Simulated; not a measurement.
# How long does PBE0 take for C8H20O3Si?

C8H20O3Si (SMILES CCCCCCCC[Si](O)(O)O) has 32 atoms, and is taken here as neutral and with spin multiplicity 3, which need not be its ground state. A run at the PBE0-D4/def2-SVP level (272 basis functions) finished in 30 s, on 4 threads of an Arm Neoverse V2. Every run below took under a minute.

Neighbour distances include: Si–O 1.67 to 1.68 Å, Si–C 1.88 Å, C–C 1.53 to 1.54 Å, O–H 0.97 Å. Single points, computed with an electronic-structure code. Settings: def2-SVP (272 functions); unrestricted; no search from other starts. Each run used 4 threads of an Arm Neoverse V2.
- PBE-D4 (started from an earlier run): 16 s; energy −830.66518 hartree
- PBE0-D4: 30 s; energy −830.72824 hartree

No ratio is drawn from the two times, since the runs differ in settings.

The PBE0-D4 run was launched with `dft run in.yaml --threads 4 --pin off --events-out ev --progress --plain --max-ram 6963MiB`.

Times are wall-clock times, each measured once on a shared host, where other jobs can slow it. The times of the program are those of a development build of December 2026. Results belong to these settings; their convergence is not shown here.
